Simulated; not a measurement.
# CH3OSi at 6 levels of theory: results, times and hardware

CH3OSi has 6 atoms, and is taken here with a charge of −1 and with spin multiplicity 1. A run at the CCSD(T)/def2-TZVPPD level (176 basis functions) finished in 27 s, on 2 threads of an Arm Neoverse V2.

Neighbour distances: Si–O 1.56 Å, Si–C 1.97 Å, C–H 1.10 Å. Single points, computed with an electronic-structure code. Settings: def2-TZVPPD (176 functions). Each run used 2 threads of an Arm Neoverse V2.

| Method | Energy (hartree) | Correlation energy (hartree) | HOMO–LUMO gap (eV) | Wall time | Notes |
| --- | --- | --- | --- | --- | --- |
| PBE-D4 | −404.45060 | – | – | 1.4 s |  |
| r²SCAN-D4 | −404.63560 | – | – | 3.2 s |  |
| B3LYP-D4 | −404.76016 | – | – | 2.1 s |  |
| PBE0-D4 | −404.47266 | – | 4.03 | 2.0 s |  |
| ωB97M-V | −404.66394 | – | – | 7.0 s |  |
| CCSD(T) | −404.06583 | −0.59143 | – | 27 s | 7 frozen orbitals |

On like hardware and at like settings, r²SCAN-D4 took about 2.4 times as long as PBE-D4, ωB97M-V about 5.2 times and CCSD(T) about 20 times.

The CCSD(T) run was launched with `dft run in.yaml --threads 2 --pin off --events-out ev --progress --plain --max-ram 4352MiB`.

Each time is the wall time of a single run on a host shared with other jobs, which makes it rough. The times of the program are those of a development build of December 2026. Unless noted, its times include a search for a lower state from other starts. Results belong to these settings; their convergence is not shown here.
